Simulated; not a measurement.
# The cost of calculations on B15N15H34

B15N15H34 has 64 atoms, and is taken here as neutral and with spin multiplicity 3, which need not be its ground state. A run at the PBE0-D4/def2-SVP level (590 basis functions) finished in 30 s, on one NVIDIA H100 GPU and 2 threads of an AMD EPYC 7R13 (Zen 3). Every run below took under a minute.

Neighbour distances: B–N 1.54 to 1.60 Å, N–H 1.02 to 1.03 Å, B–H 1.21 to 1.25 Å. Single points, run with an electronic-structure code. Settings: def2-SVP (590 functions); unrestricted; no search from other starts; density fitting. Each run used one NVIDIA H100 GPU and 2 threads of an AMD EPYC 7R13 (Zen 3).
- PBE-D4 (started from an earlier run): 19 s; energy −1213.13357 hartree
- PBE0-D4: 30 s; energy −1213.30042 hartree

No ratio is drawn from the two times, since the runs differ in settings.

The PBE0-D4 run was launched with `dft run in.yaml --threads 2 --pin off --events-out ev --progress --plain --max-ram 32768MiB --backend cuda --devices 0, --max-vram 18GiB`.

Times are wall-clock times, each measured once on a host shared with other jobs, which makes it rough. Other jobs may have used the GPU too. The times of the program are those of a development build of December 2026. The results hold for the settings shown, and need not be converged.
